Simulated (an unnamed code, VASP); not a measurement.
# What PBE and HSE06 cost for LaGa15As15

The system is a supercell of composition LaGa15As15 with a charge of +3 per cell. A run at the HSE06 level (31 atoms, 1×1×1 shifted k mesh) finished in 85 min in VASP, with 1 MPI rank on an AMD EPYC 7R13 (Zen 3).

Cell: 31 atoms, edges of 9.812 Å, angles of 109.5°, 23.46 Å³ per atom. Single points with forces and stress, run with VASP 6.6.1. Settings: plane waves to 400 eV with PAW (As, Ga_d, La); no spin polarisation.

| Method | k mesh | Largest force (eV/Å) | Wall time | Hardware | Notes |
| --- | --- | --- | --- | --- | --- |
| PBE | 2×2×2 shifted | 0.469 | 9.8 min | 1 MPI rank, AMD EPYC (Zen 5) |  |
| HSE06 | 1×1×1 shifted | 0.200 | 85 min | 1 MPI rank, AMD EPYC 7R13 (Zen 3) | PRECFOCK = Fast |

No cost ratio is given, since the runs differ in hardware and settings. The time of HSE06 includes a first step with PBE, which took 6.0 min.

The cell is the same as above. Single points with forces, run with the unnamed code. Settings: no spin polarisation. Each run used 8 threads of an Arm Neoverse V1.

| Method | Basis | k mesh | Gap (eV) | Largest force (eV/Å) |
| --- | --- | --- | --- | --- |
| PBE | PAW (an earlier set), 420 eV | 2×2×2 shifted | 0.92 | 0.461 |
| r²SCAN | PAW (an earlier set), 500 eV | 1×1×1 shifted | 1.08 | 0.241 |

Each step of the HSE06 run was launched with `mpirun -np 1 vasp_std > vasp.out`.

Each time is the wall time of a single run on a host shared with other jobs, which makes it rough. The unnamed code was a development build of December 2026. Gaps lie between the cell's highest filled and lowest empty level on the k mesh. The 1×1×1 mesh is coarse, and a denser one would cost more. Results belong to these settings; their convergence is not shown here.
